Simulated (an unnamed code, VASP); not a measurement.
# B16N15 at 4 levels of theory: results, times and hardware

The system is a supercell of composition B16N15 with a charge of +3 per cell. A run at the HSE06 level (31 atoms, 1×1×1 shifted k mesh) took 2.4 min in VASP, with 1 MPI rank on an AMD EPYC (Zen 5).

Cell: 31 atoms, edges of 6.277 Å, angles of 109.5°, 6.14 Å³ per atom. Single points with forces and stress, run with VASP 6.6.1. Settings: a 1×1×1 shifted k mesh; no spin polarisation.
- PBE (plane waves to 520 eV with PAW (B, N)): 33 s with 1 MPI rank on an Intel Xeon 6975P-C (Granite Rapids); largest force 0.019 eV/Å
- r²SCAN (plane waves to 580 eV with PAW (B, N); symmetry off): 2.4 min with 1 MPI rank on an AMD EPYC (Zen 5); largest force 0.089 eV/Å
- HSE06 (plane waves to 520 eV with PAW (B, N); PRECFOCK = Fast; symmetry off): 2.4 min with 1 MPI rank on an AMD EPYC (Zen 5); largest force 0.080 eV/Å

No ratio to PBE is drawn for r²SCAN or HSE06, since the runs differ in hardware and settings. The times of r²SCAN and HSE06 include a first step with PBE, which took 44 s and 43 s.

The cell is the same as above. Single points with forces, run with the unnamed code. Settings: a 1×1×1 shifted k mesh; no spin polarisation. Hardware for each run: 8 threads of an Arm Neoverse V2.
- LDA (plane waves to 420 eV with PAW (an earlier set)): gap 3.00 eV, largest force 0.066 eV/Å
- r²SCAN (plane waves to 500 eV with PAW (an earlier set)): gap 3.59 eV, largest force 0.098 eV/Å
- HSE06 (plane waves to 420 eV with PAW (an earlier set)): gap 4.63 eV, largest force 0.108 eV/Å

No ratio to LDA is drawn for r²SCAN or HSE06, because of different settings or a very short run. The gap is 1.63 eV wider with HSE06 than with LDA.

Each step of the HSE06 (VASP) run was launched with `mpirun -np 1 vasp_std > vasp.out`.

Times are wall-clock times, each measured once on a host shared with other jobs, which makes it rough. The unnamed code was a development build of December 2026. Gaps lie between the cell's highest filled and lowest empty level on the k mesh. The 1×1×1 mesh is coarse, and a denser one would cost more. The results hold for the settings shown, and need not be converged.
